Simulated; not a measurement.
# How long does CCSD(T) take for C2H3FMg?

C2H3FMg has 7 atoms, and is taken here as neutral and with spin multiplicity 1. A run at the CCSD(T)/def2-TZVPP level (167 basis functions) needed 59 s, on 2 threads of an Arm Neoverse V2. Every run below took under a minute.

Neighbour distances: Mg–F 1.76 Å, Mg–C 2.06 Å, C–C 1.34 Å, C–H 1.09 Å. Single points, computed with an electronic-structure code. Settings: def2-TZVPP (167 functions). Each run used 2 threads of an Arm Neoverse V2.

| Method | Energy (hartree) | Correlation energy (hartree) | HOMO–LUMO gap (eV) | Wall time | Notes |
| --- | --- | --- | --- | --- | --- |
| PBE-D4 | −377.71794 | – | – | 1.5 s |  |
| r²SCAN-D4 | −377.92454 | – | – | 3.2 s |  |
| B3LYP-D4 | −378.07701 | – | – | 3.2 s |  |
| PBE0-D4 | −377.74260 | – | 6.57 | 3.1 s |  |
| ωB97M-V | −377.96868 | – | – | 8.0 s |  |
| CCSD(T) | −377.46149 | −0.82773 | – | 59 s | 4 frozen orbitals |

At the same numerical settings on the same kind of machine, r²SCAN-D4 took about 2.2 times as long as PBE-D4, ωB97M-V about 5.5 times and CCSD(T) about 40 times.

The CCSD(T) run was launched with `dft run in.yaml --threads 2 --pin off --events-out ev --progress --plain --max-ram 4352MiB`.

Times are wall-clock times, each measured once on a shared host, where other jobs can slow it. The times of the program are those of a development build of December 2026. Unless noted, its times include a search for a lower state from other starts. Results belong to these settings; their convergence is not shown here.
